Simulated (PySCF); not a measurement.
Timings for DyN3H6: CAM-B3LYP and B3LYP

DyN3H6 has 10 atoms, and is taken here with a charge of −1 and with spin multiplicity 1. A run at the B3LYP level (103 basis functions) needed 6.3 s in PySCF, on 2 threads of an Arm Neoverse V1, building on an earlier run.

Neighbour distances: Dy–N 2.39 to 2.40 Å, N–H 1.02 Å. Single points with forces, run with PySCF 2.14.0. Settings: Dy lcecp-0-SVP with ECP56, N def2-SVP, H def2-SVP (103 functions); density fitting; 10 f electrons in the core, outside the multiplicity; started from an earlier run. Each run used 2 threads of an Arm Neoverse V1.

Method     Energy (hartree)  HOMO–LUMO gap (eV)  Wall time
B3LYP      −198.74850        3.50                6.3 s
CAM-B3LYP  −198.61721        5.91                7.4 s

No cost ratio is given, because of a start from an earlier run.

The B3LYP run was launched with:
    OMP_NUM_THREADS=2 python run.py

Times are wall-clock times, each measured once on a host shared with other jobs, which makes it rough. The results hold for the settings shown, and need not be converged.
